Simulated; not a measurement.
# C2F2N2O2Sn at 11 levels of theory: results, times and hardware

C2F2N2O2Sn (SMILES O=C=[N][Sn]([F])([F])[N]=C=O) has 9 atoms, and is taken here as neutral and with spin multiplicity 1. A run at the CCSD(T)/def2-SVP level (138 basis functions) took 26 s, on 8 threads of an Arm Neoverse V2. Every run below took under a minute.

Neighbour distances: Sn–F 1.89 Å, Sn–N 1.96 Å, C–O 1.16 Å, C–N 1.21 Å. Single points, run with an electronic-structure code. Settings: core potential. Each run used 8 threads of an Arm Neoverse V2.

| Method | Basis | Energy (hartree) | Correlation energy (hartree) | HOMO–LUMO gap (eV) | Dipole (D) | Wall time | Notes |
| --- | --- | --- | --- | --- | --- | --- | --- |
| BLYP-D4 | def2-TZVPP (298 functions) | −750.41023 | – | 4.22 | – | 2.0 s |  |
| revPBE-D4 | def2-TZVPP (298 functions) | −750.41179 | – | 4.38 | – | 1.8 s |  |
| B97M-V | def2-TZVPP (298 functions) | −750.37697 | – | 4.91 | – | 7.0 s |  |
| r²SCAN-D4 | def2-TZVPP (298 functions) | −750.33973 | – | 4.88 | 1.01 | 4.2 s | also forces |
| HSE06-D4 | def2-TZVPP (298 functions) | −749.92512 | – | 5.99 | – | 3.5 s |  |
| PBE0-D4 | def2-TZVPP (298 functions) | −749.94986 | – | 6.77 | – | 3.3 s |  |
| r²SCANh-D4 | def2-TZVPP (298 functions) | −750.29001 | – | 5.79 | – | 5.0 s |  |
| B2PLYP | def2-TZVPP (298 functions) | −749.96418 | – | – | – | 6.5 s | 12 frozen orbitals |
| MP2 | def2-TZVPP (298 functions) | −748.87835 | −1.92780 | – | – | 4.3 s | 12 frozen orbitals |
| RPA@PBE | def2-TZVPP (298 functions) | −749.64986 | −2.83077 | – | – | 7.0 s | 12 frozen orbitals |
| CCSD(T) | def2-SVP (138 functions) | −747.69315 | −1.43201 | – | – | 26 s | 12 frozen orbitals |

At the same numerical settings on the same kind of machine, B2PLYP/def2-TZVPP took about 3.2 times as long as BLYP-D4/def2-TZVPP, MP2/def2-TZVPP about 2.1 times and RPA@PBE/def2-TZVPP about 3.5 times. No ratio to BLYP-D4/def2-TZVPP is drawn for r²SCAN-D4/def2-TZVPP or CCSD(T)/def2-SVP, since the runs differ in settings.

The CCSD(T)/def2-SVP run was launched with `dft run in.yaml --threads 8 --pin off --events-out ev --progress --plain --max-ram 18278MiB`.

Each time is the wall time of a single run on a host shared with other jobs, which makes it rough. The times of the program are those of a development build of December 2026. Unless noted, its times include a search for a lower state from other starts. Results belong to these settings; their convergence is not shown here.
